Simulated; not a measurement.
# The cost of calculations on BSi30

The system is a supercell of composition BSi30 with a charge of −2 per cell. A run at the HSE06 level (31 atoms, 1×1×1 shifted k mesh) finished in 54 s, on 8 threads of an Arm Neoverse V1, building on an earlier run. Every run below took under five minutes.

Cell: 31 atoms, edges of 9.474 Å, angles of 109.5°, 21.12 Å³ per atom. Single points with forces, computed with an electronic-structure code. Settings: a 1×1×1 shifted k mesh; spin-polarised; total moment held.

| Method | Basis | Gap (eV) | Largest force (eV/Å) | Net moment (μB) | Wall time | Hardware | Notes |
| --- | --- | --- | --- | --- | --- | --- | --- |
| PBE | PAW (an earlier set), 550 eV | 0.15 | 0.031 | 1.00 | 9.5 s | 8 threads, Arm Neoverse V1 |  |
| r²SCAN | PAW (an earlier set), 500 eV | 0.43 | 0.175 | 1.00 | 15 s | 8 threads, Arm Neoverse V1 |  |
| HSE06 | PAW (an earlier set), 420 eV | – | 0.151 | – | 54 s | 8 threads, Arm Neoverse V1 | started from an earlier run; also populations, field gradients and analysis of states |
| HSE06 | PAW, 420 eV | – | 0.152 | – | 70 s | 1 × NVIDIA H100 + 2 threads, AMD EPYC 7R13 (Zen 3) | started from an earlier run; also populations, field gradients and analysis of states |

No ratio to PBE is drawn for r²SCAN, HSE06 (CPU) or HSE06 (GPU), since the runs differ in hardware or settings. At one k point in this cell, the results of HSE06 (CPU) and HSE06 (GPU) may be off.

The HSE06 (CPU) run was launched with `dft run input.yaml --threads 8 --pin off --max-ram 18841MiB --backend cpu --events-out ev --progress --plain --runs-dir out`.

Times are wall-clock times, each measured once on a shared host, where other jobs can slow it. Other jobs may have used the GPU too. The times of the program are those of a development build of December 2026. With spin, its times can include a search for a lower state. Gaps lie between the cell's highest filled and lowest empty level on the k mesh. The 1×1×1 mesh is coarse, and a denser one would cost more. The results hold for the settings shown, and need not be converged.
